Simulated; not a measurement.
# C2H9AsSSi at 2 levels of theory: results, times and hardware

C2H9AsSSi (SMILES CS[SiH2]C[AsH2]) has 14 atoms, and is taken here as neutral and with spin multiplicity 1. A geometry optimisation at the B3LYP-D4/def2-SVP level (141 basis functions) needed 62 s, on 2 threads of an Arm Neoverse V2.

Neighbour distances at the start include: C–As 1.93 Å, Si–S 2.15 Å, C–S 1.77 Å, Si–C 1.83 Å. Geometry optimisations, computed with an electronic-structure code. Settings: def2-SVP (141 functions).

| Method | Energy (hartree) | Dipole (D) | Wall time | Hardware |
| --- | --- | --- | --- | --- |
| BLYP-D4 | −3004.64931 | 1.98 | 18 s | 2 threads, AMD EPYC 9R45 (Zen 5) |
| B3LYP-D4 | −3004.75646 | 2.16 | 62 s | 2 threads, Arm Neoverse V2 |

No cost ratio is given, since the runs differ in hardware.

The B3LYP-D4 run was launched with `dft run input.yaml --threads 2 --pin off --max-ram 3072MiB --backend cpu --events-out ev --progress --plain --runs-dir out`.

Times are wall-clock times, each measured once on a host shared with other jobs, which makes it rough. The program was a development build of December 2026, and later builds may differ in speed. Unless noted, its times include a search for a lower state from other starts. Results belong to these settings; their convergence is not shown here.
